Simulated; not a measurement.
# The cost of calculations on LiH

LiH has 2 atoms, and is taken here with a charge of −1 and with spin multiplicity 4, which need not be its ground state. A run at the full CI/aug-cc-pVTZ level (69 basis functions) took 7.0 s, on 1 thread of an Arm Neoverse V1. Every run below took under a minute.

Neighbour distances: Li–H 1.70 Å. Single points, run with an electronic-structure code. Hardware for each run: 1 thread of an Arm Neoverse V1.

| Method | Basis | Energy (hartree) | Correlation energy (hartree) | Wall time | Notes |
| --- | --- | --- | --- | --- | --- |
| LDA | aug-cc-pVTZ (69 functions) | −7.80610 | – | 2.6 s | unrestricted |
| PBE | aug-cc-pVTZ (69 functions) | −7.94121 | – | 9.5 s | unrestricted |
| B97M-V | aug-cc-pVTZ (69 functions) | −7.98640 | – | 34 s | unrestricted |
| r²SCAN | aug-cc-pVTZ (69 functions) | −7.95890 | – | 17 s | unrestricted; also forces |
| HF | aug-cc-pVTZ (69 functions) | −7.90168 | – | 0.93 s | unrestricted |
| B3LYP | aug-cc-pVTZ (69 functions) | −7.97101 | – | 8.0 s | unrestricted |
| PBE0 | aug-cc-pVTZ (69 functions) | −7.94679 | – | 8.5 s | unrestricted; also forces |
| ωB97M-V | aug-cc-pVTZ (69 functions) | −7.93410 | – | 40 s | unrestricted; also forces |
| B2PLYP | aug-cc-pVTZ (69 functions) | −7.93990 | – | 22 s | 1 frozen orbital; unrestricted |
| MP2 | STO-3G (6 functions) | −7.63906 | −0.00019 | 0.06 s | no frozen orbitals; unrestricted |
| RPA@PBE | aug-cc-pVTZ (69 functions) | −7.95459 | −0.05653 | 17 s | 1 frozen orbital; unrestricted |
| CCSD(T) | aug-cc-pVTZ (69 functions) | −7.90882 | −0.00714 | 12 s | 1 frozen orbital; unrestricted; also forces |
| CCSDT | aug-cc-pVTZ (69 functions) | −7.90886 | −0.00717 | 27 s | 1 frozen orbital; unrestricted |
| CCSDTQ | def2-mTZVP (11 functions) | −7.80465 | −0.01536 | 35 s | no frozen orbitals; restricted open-shell; also forces |
| full CI | aug-cc-pVTZ (69 functions) | −7.90885 | – | 7.0 s | 1 frozen orbital; restricted open-shell |

No ratio to PBE/aug-cc-pVTZ is drawn for the higher levels, because of different settings or searches for a lower state. The highest filled level lies above zero in at least one run, where the extra charge is then held only by the finite basis.

The full CI/aug-cc-pVTZ run was launched with `dft run in.yaml --threads 1 --pin off --events-out ev --progress --plain --max-ram 2393MiB`.

Each time is the wall time of a single run on a shared host, where other jobs can slow it. The times of the program are those of a development build of December 2026. Unless noted, its times include a search for a lower state from other starts. Results belong to these settings; their convergence is not shown here.
